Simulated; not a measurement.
# CH3ClOSn: results and run times by method

CH3ClOSn has 7 atoms, and is taken here as neutral and with spin multiplicity 3, which need not be its ground state. A run at the B3LYP/x2c-TZVPPall level (206 basis functions) needed 23 s, on 2 threads of an Arm Neoverse V1. Every run below took under a minute.

Neighbour distances include: Sn–Cl 2.43 Å, Sn–O 2.40 Å, C–O 1.21 Å, Sn–H 1.78 Å. Single point, computed with an electronic-structure code. Settings: x2c-TZVPPall (206 functions); unrestricted. B3LYP took 23 s on 2 threads of an Arm Neoverse V1. Result: energy −6753.54107 hartree.

Another geometry was used too. Neighbour distances include: Sn–Cl 2.55 Å, Sn–O 2.52 Å, C–O 1.27 Å, Sn–H 1.87 Å. The geometry need not be a minimum. Single point, computed with an electronic-structure code. Settings: STO-3G (49 functions); unrestricted; no search from other starts. RPA@PBE0 (no frozen orbitals) took 4.0 s on 2 threads of an Arm Neoverse V1. Result: energy −6530.99588 hartree, correlation energy −0.26572 hartree.

The B3LYP/x2c-TZVPPall run was launched with `dft run in.yaml --threads 2 --pin off --events-out ev --progress --plain --max-ram 4352MiB`.

Times are wall-clock times, each measured once on a host shared with other jobs, which makes it rough. The times of the program are those of a development build of December 2026. Unless noted, its times include a search for a lower state from other starts. The results hold for the settings shown, and need not be converged.
